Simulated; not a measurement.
# Timings for In5Al5As5P5: r²SCAN and HSE06

The system is an interface cell of composition In5Al5As5P5. A run at the HSE06 level (20 atoms, 4×4×1 k mesh) needed 91 s, on one NVIDIA H100 GPU and 4 threads of an AMD EPYC 7R13 (Zen 3).

Cell: 20 atoms, edges of 4.012, 4.012 and 29.401 Å, angles of 90°. Single points with forces, populations and analysis of states, computed with an electronic-structure code. Settings: a 4×4×1 k mesh; no spin polarisation. Hardware for each run: one NVIDIA H100 GPU and 4 threads of an AMD EPYC 7R13 (Zen 3).

| Method | Basis | Gap (eV) | Largest force (eV/Å) | Wall time | Notes |
| --- | --- | --- | --- | --- | --- |
| r²SCAN | PAW, 500 eV | 1.53 | 0.095 | 22 s | also fields on a grid |
| HSE06 | PAW, 420 eV | 1.86 | 0.047 | 91 s |  |

No cost ratio is given, since the runs differ in settings.

The HSE06 run was launched with `dft run in.yaml --threads 4 --pin off --max-ram 61750MiB --runs-dir r --events-out ev --progress --plain --backend cuda --devices 0, --max-vram 37GiB`.

Times are wall-clock times, each measured once on a shared host, where other jobs can slow it. Other jobs may have used the GPU too. The program was a development build of December 2026, and later builds may differ in speed. Gaps lie between the cell's highest filled and lowest empty level on the k mesh. The results hold for the settings shown, and need not be converged.
